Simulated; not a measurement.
# CrAuS2 at 4 levels of theory: results, times and hardware

The system is a crystal of composition CrAuS2. A run at the PBEsol0 level (4 atoms, 5×5×5 k mesh) finished in 23 min, on 2 threads of an Intel Xeon Platinum 8259CL (Cascade Lake).

Cell: 4 atoms, space group R-3m, edges of 7.396 Å, angles of 27.7°, 19.30 Å³ per atom. Single points with forces, stress and bands on a path, run with an electronic-structure code. Settings: spin-polarised.
- LDA (all-electron LAPW; 9×9×9 mesh): 77 s on 4 threads of an Intel Xeon at 2.7 GHz; gap 0.36 eV, pressure −6.9 GPa, largest force 0.286 eV/Å, net moment 3.00 μB
- PBE (all-electron LAPW; 9×9×9 mesh): 85 s on 4 threads of an Intel Xeon at 2.7 GHz; gap 0.65 eV, pressure 0.8 GPa, largest force 0.254 eV/Å, net moment 3.00 μB
- r²SCAN (plane waves to 500 eV with PAW; 9×9×9 mesh; also band characters): 90 s on 2 threads of an Intel Xeon Platinum 8259CL (Cascade Lake); gap 1.15 eV, pressure 0.0 GPa, largest force 0.012 eV/Å, net moment 3.00 μB
- PBEsol0 (plane waves to 420 eV with PAW; 5×5×5 mesh; also fields on a grid): 23 min on 2 threads of an Intel Xeon Platinum 8259CL (Cascade Lake); gap 2.58 eV, pressure −2.8 GPa, largest force 0.108 eV/Å, net moment 3.00 μB

No ratio to PBE is drawn for r²SCAN or PBEsol0, since the runs differ in hardware and settings.

The starting cell is the same as above. Relaxations of cell and atoms, run with an electronic-structure code. Settings: a 9×9×9 k mesh; spin-polarised. Hardware for each run: 2 threads of an Intel Xeon 6975P-C (Granite Rapids).
- PBE (plane waves to 420 eV with PAW): 29 s; relaxed volume 19.48 Å³/atom, gap 0.68 eV, net moment 3.00 μB
- r²SCAN (plane waves to 500 eV with PAW): 56 s; relaxed volume 19.28 Å³/atom, gap 1.15 eV, net moment 3.00 μB

No cost ratio is given, since the runs differ in settings.

The PBEsol0 run was launched with `dft run input.yaml --threads 2 --pin off --max-ram 5632MiB --backend cpu --events-out ev --progress --plain --runs-dir out`.

Times are wall-clock times, each measured once on a shared host, where other jobs can slow it. The times of the program are those of a development build of December 2026. With spin, its times can include a search for a lower state. Gaps are read on the k mesh, which can miss the band edges. Some runs may not have reached the lowest state. Results belong to these settings; their convergence is not shown here.
